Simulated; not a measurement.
CH8BNSe at 4 levels of theory: results, times and hardware

CH8BNSe (SMILES C[Se][BH2-][NH3+]) has 12 atoms, and is taken here as neutral and with spin multiplicity 1. A run at the CCSD(T)/def2-SVP level (114 basis functions) took 11 s, on 2 threads of an Intel Xeon Platinum 8488C (Sapphire Rapids). Every run below took under a minute.

Neighbour distances include: C–Se 1.95 Å, B–Se 2.02 Å, B–N 1.63 Å, N–H 1.02 Å. Single points, computed with an electronic-structure code. Each run used 2 threads of an Intel Xeon Platinum 8488C (Sapphire Rapids).

Method   Basis                       Energy (hartree)  Correlation energy (hartree)  HOMO–LUMO gap (eV)  Dipole (D)  Wall time  Notes
PBE0     def2-TZVPD (240 functions)  −2523.71880       –                             4.94                5.69        7.5 s      also forces
MP2      def2-TZVPP (253 functions)  −2522.38732       −0.81147                      –                   –           6.0 s      12 frozen orbitals
CCSD(T)  def2-SVP (114 functions)    −2521.87833       −0.73817                      –                   –           11 s       12 frozen orbitals

No ratio to PBE0/def2-TZVPD is drawn for MP2/def2-TZVPP or CCSD(T)/def2-SVP, since the runs differ in settings.

Another geometry was used too. Neighbour distances include: C–Se 1.95 Å, B–Se 2.09 Å, B–N 1.62 Å, N–H 1.02 Å. Single point, run with an electronic-structure code. Settings: def2-SVP (114 functions); no search from other starts. r²SCAN-D4 took 1.3 s on 2 threads of an Intel Xeon Platinum 8488C (Sapphire Rapids). Result: energy −2523.63059 hartree.

The CCSD(T)/def2-SVP run was launched with:
    dft run input.yaml --threads 2 --pin off --max-ram 4350MiB --events-out events.jsonl --progress --plain --runs-dir runs

Each time is the wall time of a single run on a shared host, where other jobs can slow it. The times of the program are those of a development build of December 2026. Unless noted, its times include a search for a lower state from other starts. Results belong to these settings; their convergence is not shown here.
